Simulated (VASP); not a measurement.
# HfTlGe: results and run times by method

The system is a crystal of composition HfTlGe. A run at the PBE0 level (6 atoms, 3×3×1 k mesh) needed 5.5 min in VASP, with 1 MPI rank on an Intel Xeon Platinum 8488C (Sapphire Rapids). Every run below took under ten minutes.

Cell: 6 atoms, space group P4/nmm, edges of 3.769, 3.769 and 8.289 Å, angles of 90°, 19.62 Å³ per atom. Single points with forces and stress, run with VASP 6.6.1. Settings: no spin polarisation.
- PBE (plane waves to 500 eV with PAW (Ge_d, Hf_pv, Tl_d); 9×9×4 mesh): 2.1 min with 1 MPI rank on an Intel Xeon; no gap, pressure 12.9 GPa, largest force 2.772 eV/Å
- PBE0 (plane waves to 410 eV with PAW (Ge_d, Hf_pv, Tl_d); 3×3×1 mesh): 5.5 min with 1 MPI rank on an Intel Xeon Platinum 8488C (Sapphire Rapids); no gap, pressure 8.8 GPa, largest force 1.936 eV/Å

No cost ratio is given, since the runs differ in hardware and settings. The forces show that the atoms are well away from equilibrium. The time of PBE0 includes a first step with PBE, which took 12 s.

Each step of the PBE0 run was launched with `mpirun -np 1 vasp_std > vasp.out`.

Each time is the wall time of a single run on a shared host, where other jobs can slow it. The 3×3×1 mesh is coarse, and a denser one would cost more. Results belong to these settings; their convergence is not shown here.
